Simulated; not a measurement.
# The cost of calculations on Ru2Ni

The system is a crystal of composition Ru2Ni. A relaxation of cell and atoms at the r²SCAN level (6 atoms, 4×4×4 k mesh) took 58 s, on 1 thread of an Intel Xeon 6975P-C (Granite Rapids). Every run below took under a minute.

Starting cell: 6 atoms, space group Fd-3m, edges of 4.668 Å, angles of 60°, 11.99 Å³ per atom. Relaxations of cell and atoms, run with an electronic-structure code. Further output: populations. Settings: a 4×4×4 k mesh; spin-polarised. Each run used 1 thread of an Intel Xeon 6975P-C (Granite Rapids).

| Method | Basis | Relaxed volume (Å³/atom) | Gap (eV) | Net moment (μB) | Wall time |
| --- | --- | --- | --- | --- | --- |
| PBE | PAW, 420 eV | 14.61 | none | 4.37 | 26 s |
| r²SCAN | PAW, 500 eV | 14.52 | none | 6.86 | 58 s |

No cost ratio is given, since the runs differ in settings.

The r²SCAN run was launched with `dft run input.yaml --threads 1 --pin off --max-ram 2560MiB --backend cpu --events-out ev --progress --plain --runs-dir out`.

Each time is the wall time of a single run on a shared host, where other jobs can slow it. The times of the program are those of a development build of December 2026. Some runs may not have reached the lowest state. Results belong to these settings; their convergence is not shown here.
